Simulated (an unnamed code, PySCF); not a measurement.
# What r²SCAN cost for C3H7GeNO2

C3H7GeNO2 (SMILES C[O][GeH2][O]CC#N) has 14 atoms, and is taken here as neutral and with spin multiplicity 1.

Neighbour distances include: Ge–O 1.74 to 1.76 Å, C–O 1.41 to 1.42 Å, C–N 1.14 Å, C–C 1.45 Å. Single points, computed with the unnamed code. Each run used 2 threads of an Intel Xeon at 2.7 GHz.
- r²SCAN-D4 (def2-SVP, 151 functions; no search from other starts): 2.5 s; energy −2400.02492 hartree
- HF (STO-3G, 55 functions): 0.57 s; energy −2369.47473 hartree

No cost ratio is given, since the runs differ in settings.

Another geometry was used too. Neighbour distances include: Ge–O 1.74 to 1.77 Å, C–O 1.41 to 1.42 Å, C–N 1.14 Å, C–C 1.45 Å. TDDFT calculation with polarisability, computed with PySCF 2.14.0 (with in-house routines). Settings: def2-SVPD (220 functions); density fitting; PBE0 (6 singlets and 2 triplets). Result: lowest singlet excitation 6.90 eV, HOMO–LUMO gap 8.01 eV.

The r²SCAN-D4/def2-SVP run was launched with `dft run input.yaml --threads 2 --pin off --max-ram 5220MiB --events-out events.jsonl --progress --plain --runs-dir runs`.

Times are wall-clock times, each measured once on a shared host, where other jobs can slow it. The unnamed code was a development build of December 2026, and later builds may differ in speed. Unless noted, its times include a search for a lower state from other starts. The results hold for the settings shown, and need not be converged.
